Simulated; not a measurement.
# Timings for C2H2FNO: PBE, CCSD(T) and more

C2H2FNO has 7 atoms, and is taken here with a charge of +1 and with spin multiplicity 2. A run at the CCSD(T)/cc-pVDZ level (80 basis functions) finished in 80 s, on 1 thread of an Intel Xeon Platinum 8259CL (Cascade Lake). Every run below took under five minutes.

Neighbour distances: C–F 1.34 Å, C–O 1.28 to 1.44 Å, C–N 1.15 Å, C–H 1.09 Å. Single points, computed with an electronic-structure code. Settings: cc-pVDZ (80 functions); unrestricted. Each one ran with 1 thread of an Intel Xeon Platinum 8259CL (Cascade Lake).

| Method | Energy (hartree) | Correlation energy (hartree) | Wall time | Notes |
| --- | --- | --- | --- | --- |
| PBE | −306.45982 | – | 11 s |  |
| SVWN5 | −304.46460 | – | 6.0 s |  |
| r²SCAN | −306.62923 | – | 22 s |  |
| HF | −305.22948 | – | 9.9 s |  |
| B3LYP | −306.77247 | – | 14 s |  |
| HSE06 | −306.43413 | – | 14 s |  |
| PBE0 | −306.44711 | – | 15 s |  |
| B2PLYP | −306.50684 | – | 20 s | 5 frozen orbitals |
| MP2 | −305.96437 | −0.73489 | 9.0 s | 5 frozen orbitals |
| RPA@PBE | −306.32457 | −1.18362 | 19 s | 5 frozen orbitals |
| CCSD(T) | −306.02533 | −0.79585 | 80 s | 5 frozen orbitals |

No ratio to PBE is drawn for the higher levels, because of different settings or searches for a lower state. MP2 gives 92 % of the correlation energy of CCSD(T).

The CCSD(T) run was launched with `dft run job.yaml --threads 1 --pin off --max-ram 2610MiB --events-out events.jsonl --progress --plain --runs-dir runs`.

Each time is the wall time of a single run on a host shared with other jobs, which makes it rough. The times of the program are those of a development build of December 2026. Unless noted, its times include a search for a lower state from other starts. Results belong to these settings; their convergence is not shown here.
